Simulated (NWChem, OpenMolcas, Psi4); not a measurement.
# C3H8O: results and run times by method

C3H8O (SMILES CCOC) has 12 atoms, and is taken here as neutral and with spin multiplicity 3, which need not be its ground state. A run at the CCSD(T)/6-31G* level (72 basis functions) finished in 71 s in Psi4, on 1 thread of an Intel Xeon Platinum 8488C (Sapphire Rapids).

Neighbour distances: C–O 1.40 Å, C–C 1.51 Å, C–H 1.09 to 1.10 Å. Single points, run with Psi4 1.11. Settings: 6-31G* (72 functions); unrestricted.

| Method | Energy (hartree) | Correlation energy (hartree) | Dipole (D) | Wall time | Hardware | Notes |
| --- | --- | --- | --- | --- | --- | --- |
| PBE | −193.80014 | – | 0.11 | 54 s | 1 thread, Intel Xeon at 2.7 GHz | also forces |
| r²SCAN | −193.92393 | – | 0.15 | 1.8 min | 1 thread, Intel Xeon at 2.7 GHz | also forces |
| HF | −192.78298 | – | 0.50 | 3.6 s | 1 thread, Intel Xeon 6975P-C (Granite Rapids) | also forces |
| B3LYP | −194.04609 | – | 0.13 | 33 s | 1 thread, Intel Xeon 6975P-C (Granite Rapids) | also forces |
| HSE06 | −193.82797 | – | 0.02 | 1.7 min | 1 thread, Intel Xeon Platinum 8488C (Sapphire Rapids) |  |
| PBE0 | −193.81076 | – | 0.04 | 33 s | 1 thread, Intel Xeon 6975P-C (Granite Rapids) | also forces |
| B2PLYP | −193.79661 | – | – | 29 s | 1 thread, Intel Xeon 6975P-C (Granite Rapids) | 4 frozen orbitals; density fitting for correlation |
| MP2 | −193.33751 | −0.55453 | – | 3.3 s | 1 thread, Intel Xeon 6975P-C (Granite Rapids) | 4 frozen orbitals |
| MP3 | −193.37562 | −0.59263 | – | 5.7 s | 1 thread, Intel Xeon 6975P-C (Granite Rapids) | 4 frozen orbitals |
| CCSD | −193.39363 | −0.61065 | – | 30 s | 1 thread, Intel Xeon 6975P-C (Granite Rapids) | 4 frozen orbitals |
| CCSD(T) | −193.41269 | −0.62971 | – | 71 s | 1 thread, Intel Xeon Platinum 8488C (Sapphire Rapids) | 4 frozen orbitals |

With matching settings and hardware, MP3 took about 1.7 times as long as MP2, and CCSD about 9.2 times. No ratio to MP2 is drawn for CCSD(T), since the runs differ in hardware. MP2 gives 88 % of the correlation energy of CCSD(T).

The geometry is the same as above. Single points, run with OpenMolcas 26.06. Settings: 6-31G* (72 functions). Each run used 1 thread of an Arm Neoverse V2.

| Method | Energy (hartree) | Dipole (D) | Notes |
| --- | --- | --- | --- |
| PBE | −193.80014 | 0.11 | unrestricted |
| r²SCAN | −193.92391 | 0.15 | unrestricted |
| HF | −192.78298 | 0.50 | unrestricted |
| PBE0 | −193.81076 | 0.04 | unrestricted |
| CCSD(T) | −193.41280 | – | 4 frozen orbitals; restricted open-shell |

The geometry is the same as above. Single points, computed with NWChem 7.3.0. Settings: 6-31G* (72 functions); unrestricted.

| Method | Energy (hartree) | Correlation energy (hartree) | Dipole (D) | Hardware | Notes |
| --- | --- | --- | --- | --- | --- |
| M06-L | −194.00729 | – | 0.04 | 1 thread, Intel Xeon Platinum 8488C (Sapphire Rapids) |  |
| HF | −192.78298 | – | 0.50 | 1 thread, Intel Xeon 6975P-C (Granite Rapids) |  |
| PBE0 | −193.81076 | – | – | 1 thread, Intel Xeon Platinum 8488C (Sapphire Rapids) |  |
| B2PLYP | −193.79665 | – | – | 1 thread, Intel Xeon Platinum 8488C (Sapphire Rapids) | 4 frozen orbitals |
| MP2 | −193.33751 | −0.55453 | – | 1 thread, Intel Xeon 6975P-C (Granite Rapids) | 4 frozen orbitals |
| MP3 | −193.37562 | −0.59263 | – | 1 thread, Intel Xeon Platinum 8488C (Sapphire Rapids) | 4 frozen orbitals |
| CCSD | −193.39363 | −0.61065 | – | 1 thread, Intel Xeon 6975P-C (Granite Rapids) | 4 frozen orbitals |

MP2 gives 91 % of the correlation energy of CCSD.

The CCSD(T) (Psi4) run was launched with `psi4 -n 1 c3h8o.in c3h8o.out`.

Each time is the wall time of a single run on a host shared with other jobs, which makes it rough. Results belong to these settings; their convergence is not shown here.
